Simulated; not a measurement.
C2H10SiSn: results and run times by method

C2H10SiSn has 14 atoms, and is taken here with a charge of +1 and with spin multiplicity 2. A run at the CCSD(T)/def2-TZVPP level (294 basis functions) needed 22 s, on one NVIDIA H100 GPU and 2 threads of an AMD EPYC 7R13 (Zen 3). Every run below took under a minute.

Neighbour distances include: Sn–Si 2.57 Å, Sn–C 2.15 Å, Sn–H 1.72 Å, Si–H 1.49 Å. Single points, computed with an electronic-structure code. Settings: unrestricted; core potential. Hardware for each run: one NVIDIA H100 GPU and 2 threads of an AMD EPYC 7R13 (Zen 3).

Method     Basis                       Energy (hartree)  Correlation energy (hartree)  Wall time  Notes
PBE-D4     def2-TZVPP (294 functions)  −585.44395        –                             12 s
r²SCAN-D4  def2-TZVPP (294 functions)  −585.71726        –                             10 s
B3LYP-D4   def2-TZVPP (294 functions)  −585.83449        –                             5.5 s
PBE0-D4    def2-TZVPP (294 functions)  −585.49821        –                             3.9 s
ωB97M-V    def2-TZVPP (294 functions)  −585.56545        –                             16 s
B2PLYP     def2-TZVPP (294 functions)  −585.29327        –                             9.0 s      11 frozen orbitals
MP2        def2-QZVPP (566 functions)  −584.61328        −1.04533                      12 s       11 frozen orbitals
CCSD(T)    def2-TZVPP (294 functions)  −584.43812        −0.88573                      22 s       11 frozen orbitals

No ratio to PBE-D4/def2-TZVPP is drawn for the higher levels, because of different settings or searches for a lower state.

The CCSD(T)/def2-TZVPP run was launched with:
    dft run in.yaml --threads 2 --pin off --events-out ev --progress --plain --max-ram 20480MiB --backend cuda --devices 0, --max-vram 18GiB

Times are wall-clock times, each measured once on a shared host, where other jobs can slow it. Other jobs may have used the GPU too. The program was a development build of December 2026, and later builds may differ in speed. Unless noted, its times include a search for a lower state from other starts. The results hold for the settings shown, and need not be converged.
